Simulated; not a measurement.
# Timings for C2H2OTe: LDA, CCSD(T) and more

C2H2OTe (SMILES O=C=C[TeH]) has 6 atoms, and is taken here as neutral and with spin multiplicity 1. A run at the CCSD(T)/def2-TZVPP level (171 basis functions) finished in 55 s, on 2 threads of an Arm Neoverse V2. Every run below took under a minute.

Neighbour distances include: C–Te 2.08 Å, C–O 1.16 Å, C–C 1.31 Å, Te–H 1.67 Å. Single points, run with an electronic-structure code. Settings: core potential. Each one ran with 2 threads of an Arm Neoverse V2.

| Method | Basis | Energy (hartree) | Correlation energy (hartree) | HOMO–LUMO gap (eV) | Dipole (D) | Wall time | Notes |
| --- | --- | --- | --- | --- | --- | --- | --- |
| LDA | def2-TZVPP (171 functions) | −419.05424 | – | 2.90 | – | 0.95 s |  |
| BLYP-D4 | def2-TZVPP (171 functions) | −420.61349 | – | 2.95 | – | 1.6 s |  |
| B97M-V | def2-TZVPP (171 functions) | −420.65702 | – | 3.54 | – | 6.0 s |  |
| r²SCAN-D4 | def2-TZVPP (171 functions) | −420.70978 | – | 3.41 | 1.29 | 3.5 s | also forces |
| HSE06-D4 | def2-TZVPP (171 functions) | −420.51575 | – | 4.21 | – | 2.3 s |  |
| PBE0-D4 | def2-TZVPP (171 functions) | −420.52512 | – | 4.98 | – | 2.0 s |  |
| r²SCANh-D4 | def2-TZVPP (171 functions) | −420.68735 | – | 4.14 | – | 3.7 s |  |
| B2PLYP | def2-TZVPP (171 functions) | −420.39443 | – | – | – | 4.0 s | 7 frozen orbitals |
| MP2 | def2-QZVPP (313 functions) | −419.98789 | −1.19394 | – | – | 9.5 s | 7 frozen orbitals |
| RPA@PBE | def2-TZVPP (171 functions) | −420.15574 | −1.41990 | – | – | 3.9 s | 7 frozen orbitals |
| CCSD(T) | def2-TZVPP (171 functions) | −419.80403 | −1.01868 | – | – | 55 s | 7 frozen orbitals |

At the same numerical settings on the same kind of machine, B2PLYP/def2-TZVPP took about 2.5 times as long as BLYP-D4/def2-TZVPP, RPA@PBE/def2-TZVPP about 2.4 times and CCSD(T)/def2-TZVPP about 34 times. No ratio to BLYP-D4/def2-TZVPP is drawn for r²SCAN-D4/def2-TZVPP or MP2/def2-QZVPP, since the runs differ in settings.

The CCSD(T)/def2-TZVPP run was launched with `dft run in.yaml --threads 2 --pin off --events-out ev --progress --plain --max-ram 4352MiB`.

Each time is the wall time of a single run on a shared host, where other jobs can slow it. The program was a development build of December 2026, and later builds may differ in speed. Unless noted, its times include a search for a lower state from other starts. Results belong to these settings; their convergence is not shown here.
